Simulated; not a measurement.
# Timings for GaSnSiH2F: HF and r²SCAN

GaSnSiH2F has 6 atoms, and is taken here as neutral and with spin multiplicity 1. A run at the r²SCAN-D4/def2-SVP level (100 basis functions) finished in 2.0 s, on 1 thread of an Intel Xeon 6975P-C (Granite Rapids).

Neighbour distances: Sn–Si 2.42 Å, Ga–F 1.84 Å, Si–H 1.48 Å. No bond of normal length joins GaF and SnSiH2, which come within 2.83 Å. Single points, computed with an electronic-structure code. Each run used 1 thread of an Intel Xeon 6975P-C (Granite Rapids).
- r²SCAN-D4 (def2-SVP, 100 functions; no search from other starts; core potential): 2.0 s; energy −2529.29047 hartree, HOMO–LUMO gap 1.44 eV
- HF (STO-3G, 61 functions): 3.9 s; energy −8248.81801 hartree

No cost ratio is given, since the runs differ in settings.

The r²SCAN-D4/def2-SVP run was launched with `dft run input.yaml --threads 1 --pin off --max-ram 2610MiB --events-out events.jsonl --progress --plain --runs-dir runs`.

Times are wall-clock times, each measured once on a host shared with other jobs, which makes it rough. The program was a development build of December 2026, and later builds may differ in speed. Unless noted, its times include a search for a lower state from other starts. The results hold for the settings shown, and need not be converged.
